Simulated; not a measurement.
# Timings for Zn3S3: PBE, PBE0 and more

Zn3S3 has 6 atoms, and is taken here as neutral and with spin multiplicity 1. A run at the PBE0-D4/def2-TZVPD level (291 basis functions) took 14 s, on 4 threads of an Arm Neoverse V2.

Neighbour distances: Zn–S 2.20 to 2.28 Å. Single points, computed with an electronic-structure code. Settings: def2-TZVPD (291 functions); no search from other starts. Each run used 4 threads of an Arm Neoverse V2.

| Method | Energy (hartree) | HOMO–LUMO gap (eV) | Wall time | Notes |
| --- | --- | --- | --- | --- |
| PBE-D4 | −6531.71244 | 2.05 | 6.0 s | started from an earlier run |
| PBE0-D4 | −6531.85968 | 3.95 | 14 s |  |
| r²SCAN0-D4 | −6532.76658 | 4.23 | 22 s | started from an earlier run |

No ratio to PBE-D4 is drawn for PBE0-D4 or r²SCAN0-D4, because of different settings or a start from an earlier run.

The PBE0-D4 run was launched with `dft run in.yaml --threads 4 --pin off --events-out ev --progress --plain --max-ram 4787MiB`.

Each time is the wall time of a single run on a host shared with other jobs, which makes it rough. The program was a development build of December 2026, and later builds may differ in speed. The results hold for the settings shown, and need not be converged.
